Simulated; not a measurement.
# CH3AlF3NSi: results and run times by method

CH3AlF3NSi has 10 atoms, and is taken here as neutral and with spin multiplicity 1. A run at the MP2/aug-pcseg-1 level (196 basis functions) took 14 s, on 1 thread of an Intel Xeon at 2.7 GHz. Every run below took under a minute.

Neighbour distances include: Al–F 1.65 Å, Si–C 1.89 Å, Al–N 1.95 Å, C–N 1.14 Å. Single points, computed with an electronic-structure code. Settings: aug-pcseg-1 (196 functions). Each one ran with 1 thread of an Intel Xeon at 2.7 GHz.

| Method | Energy (hartree) | Correlation energy (hartree) | Wall time | Notes |
| --- | --- | --- | --- | --- |
| PBE-D3(BJ) | −925.60497 | – | 11 s |  |
| B3LYP-D4 | −926.34721 | – | 14 s |  |
| PBE0-D3(BJ) | −925.64503 | – | 11 s |  |
| MP2 | −924.40519 | −1.02797 | 14 s | 15 frozen orbitals |

On like hardware and at like settings, PBE0-D3(BJ) took about as long as PBE-D3(BJ), and MP2 about 1.3 times as long.

The MP2 run was launched with `dft run run.yaml --threads 1 --pin off --max-ram 2610MiB --events-out events.jsonl --progress --plain --runs-dir runs`.

Times are wall-clock times, each measured once on a host shared with other jobs, which makes it rough. The program was a development build of December 2026, and later builds may differ in speed. Unless noted, its times include a search for a lower state from other starts. The results hold for the settings shown, and need not be converged.
